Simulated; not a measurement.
# Timings for Ag7As: PBE and r²SCAN

The system is a crystal of composition Ag7As. A run at the r²SCAN level (8 atoms, 8×8×8 k mesh) needed 57 s, on 1 thread of an AMD EPYC 9R45 (Zen 5).

Cell: 8 atoms, space group Fm-3m, edges of 5.886 Å, angles of 60°, 18.02 Å³ per atom. Single points with forces and stress, run with an electronic-structure code. Settings: no spin polarisation. Each one ran with 1 thread of an AMD EPYC 9R45 (Zen 5).

| Method | Basis | k mesh | Gap (eV) | Pressure (GPa) | Wall time | Notes |
| --- | --- | --- | --- | --- | --- | --- |
| PBE | PAW, 420 eV | 4×4×4 | none | 0.6 | 1.8 s |  |
| r²SCAN | PAW, 500 eV | 8×8×8 | none | −2.6 | 57 s | also bands on a path, DOS, Bader charges and populations |

No cost ratio is given, since the runs differ in settings.

The r²SCAN run was launched with `dft run input.yaml --threads 1 --pin off --max-ram 2560MiB --backend cpu --events-out ev --progress --plain --runs-dir out`.

Each time is the wall time of a single run on a host shared with other jobs, which makes it rough. The program was a development build of December 2026, and later builds may differ in speed. Results belong to these settings; their convergence is not shown here.
